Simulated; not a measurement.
# Timings for C6H10O2: r²SCAN, CCSD(T) and more

C6H10O2 (SMILES COC1CC(C=O)C1) has 18 atoms, and is taken here as neutral and with spin multiplicity 1. A run at the CCSD(T)/def2-SVP level (162 basis functions) took 2.4 min, on 2 threads of an Intel Xeon at 2.7 GHz. Every run below took under five minutes.

Neighbour distances: C–O 1.22 to 1.41 Å, C–C 1.51 to 1.57 Å, C–H 1.11 to 1.13 Å. Single points, computed with an electronic-structure code. Hardware for each run: 2 threads of an Intel Xeon at 2.7 GHz.
- MP2 (def2-TZVPP, 388 functions; 8 frozen orbitals): 39 s; energy −384.31578 hartree, correlation energy −1.46898 hartree
- CCSD(T) (def2-SVP, 162 functions; 8 frozen orbitals): 2.4 min; energy −383.71152 hartree, correlation energy −1.30041 hartree

No ratio is drawn from the two times, since the runs differ in settings.

Another geometry was used too. Neighbour distances: C–O 1.20 to 1.41 Å, C–C 1.49 to 1.55 Å, C–H 1.09 to 1.11 Å. Single point, run with an electronic-structure code. Settings: def2-SVP (162 functions); no search from other starts. r²SCAN-D4 took 6.3 s on 2 threads of an Intel Xeon at 2.7 GHz. Result: energy −384.54498 hartree, HOMO–LUMO gap 4.37 eV.

The CCSD(T)/def2-SVP run was launched with `dft run input.yaml --threads 2 --pin off --max-ram 5220MiB --events-out events.jsonl --progress --plain --runs-dir runs`.

Times are wall-clock times, each measured once on a host shared with other jobs, which makes it rough. The times of the program are those of a development build of December 2026. Unless noted, its times include a search for a lower state from other starts. The results hold for the settings shown, and need not be converged.
